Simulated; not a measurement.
# Timings for As5O6: PBE, MP2 and more

As5O6 has 11 atoms, and is taken here with a charge of +1 and with spin multiplicity 3, which need not be its ground state. A run at the MP2/def2-SVP level (244 basis functions) took 33 s, on 4 threads of an Arm Neoverse V2, building on an earlier run. Every run below took under a minute.

Neighbour distances: As–As 2.80 Å, As–O 1.76 to 1.88 Å. Single points, computed with an electronic-structure code. Settings: unrestricted; no search from other starts. Each one ran with 4 threads of an Arm Neoverse V2.

| Method | Basis | Energy (hartree) | Correlation energy (hartree) | Wall time | Notes |
| --- | --- | --- | --- | --- | --- |
| LDA | def2-SVP (244 functions) | −11609.34952 | – | 5.5 s | started from an earlier run |
| PBE-D4 | def2-SVP (244 functions) | −11626.82046 | – | 12 s | started from an earlier run |
| r²SCAN-D4 | def2-SVP (244 functions) | −11628.65922 | – | 28 s | started from an earlier run |
| HF | STO-3G (120 functions) | −11489.42206 | – | 8.0 s |  |
| BHLYP-D4 | def2-SVP (244 functions) | −11628.58105 | – | 28 s | started from an earlier run |
| PBE0-D4 | def2-SVP (244 functions) | −11627.06730 | – | 26 s | started from an earlier run |
| MP2 | def2-SVP (244 functions) | −11620.46839 | −2.19196 | 33 s | 51 frozen orbitals; started from an earlier run |

No ratio to PBE-D4/def2-SVP is drawn for the higher levels, because of a start from an earlier run.

The MP2/def2-SVP run was launched with `dft run in.yaml --threads 4 --pin off --events-out ev --progress --plain --max-ram 6963MiB`.

Each time is the wall time of a single run on a shared host, where other jobs can slow it. The program was a development build of December 2026, and later builds may differ in speed. The results hold for the settings shown, and need not be converged.
